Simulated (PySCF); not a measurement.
C5H9N at 2 levels of theory: results, times and hardware

C5H9N (SMILES C=CC1NC1C) has 15 atoms, and is taken here as neutral and with spin multiplicity 1. An NMR calculation at the PBE0/pcSseg-1 level (147 basis functions) needed 16 s in PySCF, on 1 thread of an AMD EPYC 7B13 (Zen 3).

Neighbour distances: C–N 1.44 to 1.45 Å, C–C 1.32 to 1.51 Å, N–H 1.02 Å, C–H 1.08 to 1.09 Å. NMR calculations, run with PySCF 2.14.0 (with in-house routines). Settings: density fitting. Each one ran with 1 thread of an AMD EPYC 7B13 (Zen 3).

Method  Basis                     Mean C shielding (ppm)  Mean H shielding (ppm)  HOMO–LUMO gap (eV)  Wall time  Notes
BP86    6-31G (72 functions)      132.8                   30.12                   4.35                11 s
PBE0    pcSseg-1 (147 functions)  116.8                   29.02                   6.71                16 s       also field gradients

No cost ratio is given, since the runs differ in settings.

Each time is the wall time of a single run on a shared host, where other jobs can slow it. Results belong to these settings; their convergence is not shown here.
